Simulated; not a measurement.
# How long does r²SCAN take for B64CN63H?

The system is a supercell of composition B64CN63H with a charge of +1 per cell. A run at the r²SCAN level (129 atoms, 1×1×1 shifted k mesh) took 25 s, on one NVIDIA H100 GPU and 4 threads of an AMD EPYC 7R13 (Zen 3). Every run below took under a minute.

Cell: 129 atoms, edges of 9.953, 9.953 and 12.991 Å, angles of 90°, 90° and 120°, 8.64 Å³ per atom. Single points with forces, computed with an electronic-structure code. Settings: spin-polarised; total moment held. Each run used one NVIDIA H100 GPU and 4 threads of an AMD EPYC 7R13 (Zen 3).

| Method | Basis | k mesh | Gap (eV) | Largest force (eV/Å) | Net moment (μB) | Wall time | Notes |
| --- | --- | --- | --- | --- | --- | --- | --- |
| PBE | PAW (an earlier set), 420 eV | 2×2×2 shifted | none | 0.065 | 1.00 | 31 s | started from an earlier run; also populations, field gradients and analysis of states |
| r²SCAN | PAW (an earlier set), 500 eV | 1×1×1 shifted | 0.07 | 0.268 | 1.00 | 25 s |  |

No cost ratio is given, since the runs differ in settings. A busy host probably lengthened the run of r²SCAN.

Times are wall-clock times, each measured once on a shared host, where other jobs can slow it. Other jobs may have used the GPU too. The times of the program are those of a development build of December 2026. With spin, its times can include a search for a lower state. Gaps lie between the cell's highest filled and lowest empty level on the k mesh. The 1×1×1 mesh is coarse, and a denser one would cost more. Results belong to these settings; their convergence is not shown here.
